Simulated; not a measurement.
The cost of calculations on CH6F2SiSn

CH6F2SiSn (SMILES [CH3][Sn]([F])([F])[SiH3]) has 11 atoms, and is taken here as neutral and with spin multiplicity 1. A run at the CCSD(T)/def2-TZVPP level (269 basis functions) took 3.8 s, on one NVIDIA H100 GPU and 2 threads of an AMD EPYC 7R13 (Zen 3). Every run below took under a minute.

Neighbour distances include: Sn–Si 2.57 Å, Sn–F 1.93 Å, Sn–C 2.12 Å, Si–H 1.48 Å. Single points, run with an electronic-structure code. Settings: core potential.

Method     Basis                       Energy (hartree)  Correlation energy (hartree)  HOMO–LUMO gap (eV)  Dipole (D)  Wall time  Hardware                                            Notes
PBE-D4     def2-TZVPP (269 functions)  −744.99119        –                             5.38                4.01        3.9 s      2 threads, AMD EPYC 7R13 (Zen 3)                    also forces
r²SCAN-D4  def2-TZVPP (269 functions)  −745.33791        –                             5.98                4.15        7.0 s      2 threads, AMD EPYC 7R13 (Zen 3)                    also forces
B3LYP-D4   def2-TZVPP (269 functions)  −745.50324        –                             6.97                4.24        8.0 s      2 threads, AMD EPYC 7R13 (Zen 3)                    also forces
PBE0-D4    def2-TZVPP (269 functions)  −745.03432        –                             7.49                –           5.0 s      2 threads, AMD EPYC 7R13 (Zen 3)
ωB97M-V    def2-TZVPP (269 functions)  −745.23575        –                             11.21               4.25        19 s       2 threads, AMD EPYC 7R13 (Zen 3)                    also forces
B2PLYP     def2-TZVPP (269 functions)  −744.91273        –                             –                   –           10 s       2 threads, AMD EPYC 7R13 (Zen 3)                    12 frozen orbitals
MP2        def2-QZVPP (503 functions)  −744.15450        −1.41626                      –                   –           3.4 s      1 × NVIDIA H100 + 2 threads, AMD EPYC 7R13 (Zen 3)  12 frozen orbitals
CCSD(T)    def2-TZVPP (269 functions)  −743.91086        −1.19648                      –                   –           3.8 s      1 × NVIDIA H100 + 2 threads, AMD EPYC 7R13 (Zen 3)  12 frozen orbitals

On like hardware and at like settings, r²SCAN-D4/def2-TZVPP took about 1.8 times as long as PBE-D4/def2-TZVPP, and ωB97M-V/def2-TZVPP about 4.7 times. No ratio to PBE-D4/def2-TZVPP is drawn for some of the others, since the runs differ in hardware or settings.

Neighbour distances at the start include: Sn–Si 2.59 Å, Sn–F 1.97 Å, Sn–C 2.15 Å, Si–H 1.50 Å. Geometry optimisation, run with an electronic-structure code. Settings: def2-TZVP (216 functions); core potential. PBE0-D4 took 12 s on one NVIDIA H100 GPU and 2 threads of an AMD EPYC 7R13 (Zen 3). Result: energy −745.03266 hartree, dipole 4.24 D.

The CCSD(T)/def2-TZVPP run was launched with:
    dft run in.yaml --threads 2 --pin off --events-out ev --progress --plain --max-ram 22528MiB --backend cuda --devices 0, --max-vram 18GiB

Each time is the wall time of a single run on a shared host, where other jobs can slow it. Other jobs may have used the GPU too. The program was a development build of December 2026, and later builds may differ in speed. Unless noted, its times include a search for a lower state from other starts. The results hold for the settings shown, and need not be converged.
